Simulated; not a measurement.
# Timings for GaNO2: r²SCAN, CCSD(T) and more

GaNO2 (SMILES N1=[O+][Ga-2]=[O+]1) has 4 atoms, and is taken here as neutral and with spin multiplicity 1. A run at the CCSD(T)/def2-TZVPP level (141 basis functions) finished in 43 s, on 1 thread of an Arm Neoverse V2.

Neighbour distances: Ga–O 2.19 Å, N–O 1.26 Å. Single points, computed with an electronic-structure code. Each one ran with 1 thread of an Arm Neoverse V2.
- PBE0 (def2-TZVPD, 171 functions; also forces): 5.4 s; energy −2129.61900 hartree, HOMO–LUMO gap 4.41 eV, dipole 2.60 D
- CCSD(T) (def2-TZVPP, 141 functions; 12 frozen orbitals): 43 s; energy −2128.34005 hartree, correlation energy −0.90060 hartree

No cost ratio is given, since the runs differ in settings.

Another geometry was used too. Neighbour distances: Ga–O 2.20 Å, N–O 1.26 Å. Single point, computed with an electronic-structure code. Settings: def2-SVP (74 functions); no search from other starts. r²SCAN-D4 took 1.5 s on 1 thread of an Arm Neoverse V2. Result: energy −2129.48416 hartree.

The CCSD(T)/def2-TZVPP run was launched with `dft run input.yaml --threads 1 --pin off --max-ram 2610MiB --events-out events.jsonl --progress --plain --runs-dir runs`.

Times are wall-clock times, each measured once on a host shared with other jobs, which makes it rough. The times of the program are those of a development build of December 2026. Unless noted, its times include a search for a lower state from other starts. The results hold for the settings shown, and need not be converged.
